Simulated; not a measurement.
# CH7FSi2 at 12 levels of theory: results, times and hardware

CH7FSi2 has 11 atoms, and is taken here as neutral and with spin multiplicity 1. A run at the CCSD(T)/def2-TZVPP level (244 basis functions) finished in 72 s, on 4 threads of an Arm Neoverse V2. Every run below took under five minutes.

Neighbour distances: Si–F 1.65 Å, Si–C 1.84 Å, Si–H 1.48 to 1.52 Å, C–H 1.09 Å. No bond of normal length joins CH5FSi and SiH2, which come within 2.17 Å. Single points, run with an electronic-structure code. Each one ran with 4 threads of an Arm Neoverse V2.

| Method | Basis | Energy (hartree) | Correlation energy (hartree) | HOMO–LUMO gap (eV) | Wall time | Notes |
| --- | --- | --- | --- | --- | --- | --- |
| BLYP-D4 | def2-TZVPP (244 functions) | −721.19004 | – | – | 1.4 s |  |
| PBE-D4 | def2-TZVPP (244 functions) | −720.75718 | – | – | 1.4 s |  |
| B97M-V | def2-TZVPP (244 functions) | −721.03589 | – | – | 7.0 s |  |
| r²SCAN-D4 | def2-TZVPP (244 functions) | −721.09144 | – | – | 2.9 s |  |
| HF | STO-3G (35 functions) | −710.67901 | – | – | 0.10 s |  |
| B3LYP-D4 | def2-TZVPP (244 functions) | −721.28271 | – | – | 1.8 s |  |
| PBE0-D4 | def2-TZVPP (244 functions) | −720.82414 | – | 4.54 | 2.0 s |  |
| ωB97M-V | def2-TZVPP (244 functions) | −721.11476 | – | – | 6.0 s |  |
| PBE-QIDH | def2-TZVPP (244 functions) | −720.63095 | – | – | 3.9 s | 12 frozen orbitals |
| MP2 | def2-QZVPP (464 functions) | −720.08287 | −0.73108 | – | 14 s | 12 frozen orbitals |
| RPA@PBE | def2-TZVPP (244 functions) | −720.45437 | −1.18451 | – | 3.6 s | 12 frozen orbitals |
| CCSD(T) | def2-TZVPP (244 functions) | −720.08284 | −0.75622 | – | 72 s | 12 frozen orbitals |

On like hardware and at like settings, PBE-QIDH/def2-TZVPP took about 2.7 times as long as PBE-D4/def2-TZVPP, RPA@PBE/def2-TZVPP about 2.5 times and CCSD(T)/def2-TZVPP about 49 times. No ratio to PBE-D4/def2-TZVPP is drawn for MP2/def2-QZVPP, since the runs differ in settings.

The CCSD(T)/def2-TZVPP run was launched with `dft run in.yaml --threads 4 --pin off --events-out ev --progress --plain --max-ram 9574MiB`.

Times are wall-clock times, each measured once on a shared host, where other jobs can slow it. The program was a development build of December 2026, and later builds may differ in speed. Unless noted, its times include a search for a lower state from other starts. Results belong to these settings; their convergence is not shown here.
